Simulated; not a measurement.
# Timings for AlHCl: PBE, CCSD(T) and more

AlHCl has 3 atoms, and is taken here as neutral and with spin multiplicity 4, which need not be its ground state. A run at the CCSD(T)/def2-QZVPP level (170 basis functions) finished in 17 s, on 4 threads of an Arm Neoverse V1. Every run below took under a minute.

Neighbour distances: Al–Cl 2.20 Å, Al–H 1.82 Å. Single points, run with an electronic-structure code.

| Method | Basis | Energy (hartree) | Correlation energy (hartree) | Wall time | Hardware | Notes |
| --- | --- | --- | --- | --- | --- | --- |
| PBE | 6-31G (28 functions) | −702.69306 | – | 0.61 s | 1 thread, AMD EPYC 7R13 (Zen 3) | unrestricted |
| revPBE | 6-31G (28 functions) | −702.88652 | – | 0.61 s | 1 thread, AMD EPYC 7R13 (Zen 3) | unrestricted |
| r²SCAN | 6-31G (28 functions) | −702.96867 | – | 1.4 s | 1 thread, AMD EPYC 7R13 (Zen 3) | unrestricted |
| HF | 6-31G (28 functions) | −701.81367 | – | 0.27 s | 1 thread, AMD EPYC 7R13 (Zen 3) | unrestricted |
| B3LYP | 6-31G (28 functions) | −703.04971 | – | 0.91 s | 1 thread, AMD EPYC 7R13 (Zen 3) | unrestricted |
| PBE0 | 6-31G (28 functions) | −702.75309 | – | 0.94 s | 1 thread, AMD EPYC 7R13 (Zen 3) | unrestricted |
| ωB97M-V | 6-31G (28 functions) | −702.96122 | – | 3.6 s | 1 thread, AMD EPYC 7R13 (Zen 3) | unrestricted |
| B2PLYP | 6-31G (28 functions) | −702.70659 | – | 0.88 s | 1 thread, AMD EPYC 7R13 (Zen 3) | 10 frozen orbitals; unrestricted |
| RPA@PBE | 6-31G (28 functions) | −701.92656 | −0.12960 | 0.76 s | 1 thread, AMD EPYC 7R13 (Zen 3) | 10 frozen orbitals; unrestricted |
| CCSD(T) | 6-31G (28 functions) | −701.88502 | −0.07135 | 0.91 s | 1 thread, AMD EPYC 7R13 (Zen 3) | 10 frozen orbitals; unrestricted |
| CCSD(T) | def2-QZVPP (170 functions) | −702.21592 | −0.29000 | 17 s | 4 threads, Arm Neoverse V1 | 10 frozen orbitals; unrestricted |
| CCSDT(Q) | 6-31G (28 functions) | −701.88554 | −0.07186 | 4.0 s | 1 thread, AMD EPYC 7R13 (Zen 3) | 10 frozen orbitals; unrestricted |
| CCSDTQ | 6-31G (28 functions) | −701.88553 | −0.07185 | 29 s | 1 × NVIDIA H100 + 2 threads, AMD EPYC 7R13 (Zen 3) | 10 frozen orbitals; unrestricted |
| full CI | 6-31G (28 functions) | −701.88551 | – | 12 s | 1 × NVIDIA H100 + 2 threads, AMD EPYC 7R13 (Zen 3) | 10 frozen orbitals; restricted open-shell |

No ratio to PBE/6-31G is drawn for the higher levels, because of different hardware or settings or searches for a lower state. CCSDTQ/6-31G lies 0.51 millihartree below CCSD(T)/6-31G.

The CCSD(T)/def2-QZVPP run was launched with `dft run in.yaml --threads 4 --pin off --events-out ev --progress --plain --max-ram 9574MiB`.

Times are wall-clock times, each measured once on a shared host, where other jobs can slow it. Other jobs may have used the GPU too. The program was a development build of December 2026, and later builds may differ in speed. Unless noted, its times include a search for a lower state from other starts. Results belong to these settings; their convergence is not shown here.
